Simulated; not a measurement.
How long does PBE0 take for CH3AlCl2O?

CH3AlCl2O has 8 atoms, and is taken here with a charge of +1 and with spin multiplicity 2. A run at the PBE0-D4/def2-TZVP level (191 basis functions) needed 12 s, on 4 threads of an Arm Neoverse V2, building on an earlier run. Every run below took under a minute.

Neighbour distances: Al–Cl 2.08 to 2.09 Å, Al–O 1.68 Å, C–O 1.40 Å, C–H 1.10 to 1.11 Å. Single points, run with an electronic-structure code. Settings: def2-TZVP (191 functions); unrestricted; no search from other starts; started from an earlier run. Each one ran with 4 threads of an Arm Neoverse V2.

Method     Energy (hartree)  Wall time
PBE-D4     −1277.21821       7.5 s
r²SCAN-D4  −1277.71015       19 s
PBE0-D4    −1277.30081       12 s

No ratio to PBE-D4 is drawn for r²SCAN-D4 or PBE0-D4, because of a start from an earlier run.

The PBE0-D4 run was launched with:
    dft run in.yaml --threads 4 --pin off --events-out ev --progress --plain --max-ram 3916MiB

Times are wall-clock times, each measured once on a host shared with other jobs, which makes it rough. The program was a development build of December 2026, and later builds may differ in speed. Results belong to these settings; their convergence is not shown here.
